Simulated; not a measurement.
# What PBE and r²SCAN cost for WCr

The system is a crystal of composition WCr. A relaxation of cell and atoms at the r²SCAN level (2 atoms, 20×20×16 k mesh) needed 16 min, on 1 thread of a virtual AMD Turin (Zen 5).

Starting cell: 2 atoms, space group P4/mmm, edges of 2.806, 2.806 and 3.677 Å, angles of 90°, 14.47 Å³ per atom. Relaxations of cell and atoms, run with an electronic-structure code. Further output: populations. Settings: spin-polarised.

| Method | Basis | k mesh | Relaxed volume (Å³/atom) | Gap (eV) | Net moment (μB) | Wall time | Hardware |
| --- | --- | --- | --- | --- | --- | --- | --- |
| PBE | PAW, 420 eV | 6×6×6 | 13.85 | none | 0.00 | 44 s | 1 thread, Arm Neoverse V1 |
| r²SCAN | PAW, 500 eV | 20×20×16 | 13.65 | none | 0.08 | 16 min | 1 thread, virtual AMD Turin (Zen 5) |

No cost ratio is given, since the runs differ in hardware and settings.

The r²SCAN run was launched with `dft run input.yaml --threads 1 --pin off --max-ram 3072MiB --backend cpu --events-out ev --progress --plain --runs-dir out`.

Times are wall-clock times, each measured once on a host shared with other jobs, which makes it rough. The times of the program are those of a development build of December 2026. With spin, its times can include a search for a lower state. Some runs may not have reached the lowest state. Results belong to these settings; their convergence is not shown here.
